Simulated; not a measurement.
C4H6O at 2 levels of theory: results, times and hardware

C4H6O (SMILES CC1(O)C=C1) has 11 atoms, and is taken here as neutral and with spin multiplicity 3, which need not be its ground state. A run at the r²SCAN50-D3(BJ)/def2-TZVPD level (242 basis functions) finished in 25 s, on 4 threads of an Arm Neoverse V2.

Neighbour distances: C–O 1.41 Å, C–C 1.30 to 1.50 Å, O–H 0.96 Å, C–H 1.08 to 1.09 Å. Single points with forces, run with an electronic-structure code. Settings: unrestricted. Hardware for each run: 4 threads of an Arm Neoverse V2.

Method           Basis                       Energy (hartree)  Dipole (D)  Wall time  Notes
r²SCAN0-D4       STO-3G (31 functions)       −227.98279        0.84        1.8 s      scalar-relativistic
r²SCAN50-D3(BJ)  def2-TZVPD (242 functions)  −230.92047        1.25        25 s

No ratio is drawn from the two times, since the runs differ in settings.

The r²SCAN50-D3(BJ)/def2-TZVPD run was launched with:
    dft run in.yaml --threads 4 --pin off --events-out ev --progress --plain --max-ram 10444MiB

Times are wall-clock times, each measured once on a host shared with other jobs, which makes it rough. The program was a development build of December 2026, and later builds may differ in speed. Unless noted, its times include a search for a lower state from other starts. The results hold for the settings shown, and need not be converged.
